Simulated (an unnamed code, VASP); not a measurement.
# Au3BP2: results and run times by method

The system is a crystal of composition Au3BP2. A relaxation of cell and atoms at the r²SCAN+rVV10 level (6 atoms, 4×4×6 k mesh) finished in 67 min in VASP, with 1 MPI rank on an AMD EPYC (Zen 5).

Starting cell: 6 atoms, space group Cmmm, edges of 5.355, 5.355 and 3.810 Å, angles of 90°, 90° and 98.7°, 18.00 Å³ per atom. Relaxation of cell and atoms, run with VASP 6.6.1. Settings: plane waves to 550 eV with PAW (Au, B, P); a 4×4×6 k mesh; no spin polarisation. r²SCAN+rVV10 took 67 min with 1 MPI rank on an AMD EPYC (Zen 5). Result: relaxed volume 18.33 Å³/atom, no gap.

The time of r²SCAN+rVV10 includes a first relaxation with PBE, which took 5.0 min.

Starting cell: 6 atoms, space group Cmmm, edges of 7.378, 7.378 and 4.273 Å, angles of 90°, 90° and 142.1°, 23.80 Å³ per atom. Relaxation of cell and atoms, computed with the unnamed code. Settings: plane waves to 420 eV with PAW; a 6×6×6 k mesh; no spin polarisation; PBEsol. Result: relaxed volume 15.58 Å³/atom, no gap.

Each step of the r²SCAN+rVV10 run was launched with `mpirun -np 1 vasp_std > vasp.out`.

Times are wall-clock times, each measured once on a shared host, where other jobs can slow it. Results belong to these settings; their convergence is not shown here.
